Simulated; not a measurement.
# GeSiH5TeF: results and run times by method

GeSiH5TeF (SMILES F[SiH2][Te][GeH3]) has 9 atoms, and is taken here as neutral and with spin multiplicity 3, which need not be its ground state. A run at the PBE0/def2-TZVPD level (241 basis functions) finished in 19 s, on 2 threads of an Intel Xeon 6975P-C (Granite Rapids).

Neighbour distances include: Ge–Te 2.57 Å, Si–Te 2.48 Å, Si–F 1.63 Å, Ge–H 1.54 Å. Single point, computed with an electronic-structure code. Settings: def2-TZVPD (241 functions); unrestricted; core potential. PBE0 took 19 s on 2 threads of an Intel Xeon 6975P-C (Granite Rapids). Result: energy −2736.90829 hartree.

Another geometry was used too. Neighbour distances include: Ge–Te 2.51 Å, Si–Te 2.49 Å, Si–F 1.61 Å, Ge–H 1.50 Å. Single point, computed with an electronic-structure code. Settings: def2-SVP (115 functions); unrestricted; no search from other starts; core potential. r²SCAN-D4 took 2.6 s on 2 threads of an Intel Xeon 6975P-C (Granite Rapids). Result: energy −2736.88691 hartree.

The PBE0/def2-TZVPD run was launched with `dft run input.yaml --threads 2 --pin off --max-ram 4350MiB --events-out events.jsonl --progress --plain --runs-dir runs`.

Times are wall-clock times, each measured once on a host shared with other jobs, which makes it rough. The program was a development build of December 2026, and later builds may differ in speed. Unless noted, its times include a search for a lower state from other starts. Results belong to these settings; their convergence is not shown here.
